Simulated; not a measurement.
Si2H6O2 at 2 levels of theory: results, times and hardware

Si2H6O2 has 10 atoms, and is taken here as neutral and with spin multiplicity 1. A run at the r²SCAN-D4/def2-SVP level (94 basis functions) needed 2.4 s, on 1 thread of an Arm Neoverse V2. Every run below took under ten seconds.

Neighbour distances: Si–Si 2.28 Å, Si–O 1.51 to 1.62 Å, Si–H 1.47 Å, O–H 0.96 Å. No bond of normal length joins Si2H4O2, H and H, which come within 0.78 Å. Single points, run with an electronic-structure code. Each run used 1 thread of an Arm Neoverse V2.

Method     Basis                    Energy (hartree)  Wall time  Notes
r²SCAN-D4  def2-SVP (94 functions)  −732.61438        2.4 s      no search from other starts
HF         STO-3G (34 functions)    −722.27685        0.18 s

No cost ratio is given, since the runs differ in settings.

The r²SCAN-D4/def2-SVP run was launched with:
    dft run input.yaml --threads 1 --pin off --max-ram 2610MiB --events-out events.jsonl --progress --plain --runs-dir runs

Each time is the wall time of a single run on a host shared with other jobs, which makes it rough. The times of the program are those of a development build of December 2026. Unless noted, its times include a search for a lower state from other starts. The results hold for the settings shown, and need not be converged.
